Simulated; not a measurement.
# What PBE and r²SCAN cost for InP

The system is a crystal of composition InP. A relaxation of the atoms and part of the cell at the r²SCAN level (2 atoms, 9×9×12 k mesh) needed 15 s, on 2 threads of an AMD EPYC 9R14 (Zen 4).

Starting cell: 4 atoms, space group P2_1/m, edges of 4.101, 5.520 and 4.110 Å, angles of 90°, 92° and 90°, 23.24 Å³ per atom. Relaxation of cell and atoms, run with an electronic-structure code. Settings: plane waves to 420 eV with PAW; a 4×4×4 k mesh; no spin polarisation. PBE took 27 s on 1 thread of an Arm Neoverse V2. Result: relaxed volume 21.25 Å³/atom, no gap.

Starting cell: 2 atoms, edges of 3.875, 3.875 and 3.887 Å, angles of 60.1°, 60.1° and 90°, 20.70 Å³ per atom. Relaxation of the atoms and part of the cell, computed with an electronic-structure code. Settings: plane waves to 500 eV with PAW; a 9×9×12 k mesh; no spin polarisation. r²SCAN took 15 s on 2 threads of an AMD EPYC 9R14 (Zen 4). Result: relaxed volume 20.71 Å³/atom, no gap.

The r²SCAN run was launched with `dft run input.yaml --threads 2 --pin off --max-ram 6144MiB --backend cpu --events-out ev --progress --plain --runs-dir out`.

Each time is the wall time of a single run on a shared host, where other jobs can slow it. The times of the program are those of a development build of December 2026. The results hold for the settings shown, and need not be converged.
